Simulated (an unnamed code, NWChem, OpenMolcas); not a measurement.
# Timings for SnSiH4OF: PBE, CCSD(T) and more

SnSiH4OF (SMILES [F][SnH][O][SiH3]) has 8 atoms, and is taken here as neutral and with spin multiplicity 2. A run at the CCSD(T)/def2-TZVPP level (210 basis functions) finished in 2.1 min in the unnamed code, on 4 threads of an Intel Xeon 6975P-C (Granite Rapids).

Neighbour distances include: Sn–F 1.93 Å, Sn–O 1.95 Å, Si–O 1.64 Å, Sn–H 1.74 Å. Single points, run with the unnamed code. Settings: unrestricted; core potential. Each run used 4 threads of an Intel Xeon 6975P-C (Granite Rapids).

| Method | Basis | Energy (hartree) | Correlation energy (hartree) | Dipole (D) | Wall time | Notes |
| --- | --- | --- | --- | --- | --- | --- |
| LDA | def2-TZVPP (210 functions) | −678.70517 | – | – | 1.1 s |  |
| BLYP-D4 | def2-TZVPP (210 functions) | −681.34863 | – | – | 1.6 s |  |
| B97M-V | def2-TZVPP (210 functions) | −681.27765 | – | – | 6.0 s |  |
| r²SCAN-D4 | def2-TZVPP (210 functions) | −681.38905 | – | 2.60 | 3.5 s | also forces |
| HSE06-D4 | def2-TZVPP (210 functions) | −681.09848 | – | – | 2.6 s |  |
| LC-ωPBE | def2-TZVPP (210 functions) | −681.25337 | – | – | 2.5 s |  |
| PBE0-D4 | def2-TZVPP (210 functions) | −681.11455 | – | – | 2.3 s |  |
| PBE-QIDH | def2-TZVPP (210 functions) | −680.80732 | – | – | 3.8 s | 11 frozen orbitals |
| MP2 | def2-QZVPP (386 functions) | −680.27867 | −1.18201 | – | 11 s | 11 frozen orbitals |
| RPA@PBE | def2-TZVPP (210 functions) | −680.42774 | −1.43175 | – | 5.5 s | 11 frozen orbitals |
| CCSD(T) | def2-TZVPP (210 functions) | −680.03935 | −0.96418 | – | 2.1 min | 11 frozen orbitals |

No ratio to LDA/def2-TZVPP is drawn for the higher levels, because of different settings or searches for a lower state.

Neighbour distances include: Sn–F 1.93 Å, Sn–O 1.95 Å, Si–O 1.64 Å, Sn–H 1.74 Å. Single points, run with OpenMolcas 26.06. Settings: def2-SVP (92 functions); unrestricted; core potential. Hardware for each run: 1 thread of an Arm Neoverse V1.

| Method | Energy (hartree) | Dipole (D) | Notes |
| --- | --- | --- | --- |
| PBE | −680.72535 | 2.22 | also forces |
| r²SCAN | −681.03794 | 2.49 |  |
| HF | −678.72512 | 3.22 | also forces |
| B3LYP | −681.15692 | 2.50 | also forces |

At the same numerical settings on the same kind of machine, B3LYP took about as long as PBE. No ratio to PBE is drawn for r²SCAN, since the runs differ in settings.

The geometry is the same as just above. Single points with forces, computed with NWChem 7.3.0. Settings: def2-SVP (92 functions); unrestricted; core potential. Each run used 1 thread of an Intel Xeon at 2.3 GHz.

| Method | Energy (hartree) | Correlation energy (hartree) | Dipole (D) | Notes |
| --- | --- | --- | --- | --- |
| SVWN5 | −678.36889 | – | 2.16 |  |
| HF | −678.72512 | – | 3.22 |  |
| B3LYP | −681.15693 | – | 2.50 |  |
| MP2 | −679.29131 | −0.56619 | – | 11 frozen orbitals |

The CCSD(T)/def2-TZVPP run was launched with `dft run in.yaml --threads 4 --pin off --events-out ev --progress --plain --max-ram 10444MiB`.

Each time is the wall time of a single run on a host shared with other jobs, which makes it rough. The unnamed code was a development build of December 2026, and later builds may differ in speed. Unless noted, its times include a search for a lower state from other starts. Results belong to these settings; their convergence is not shown here.
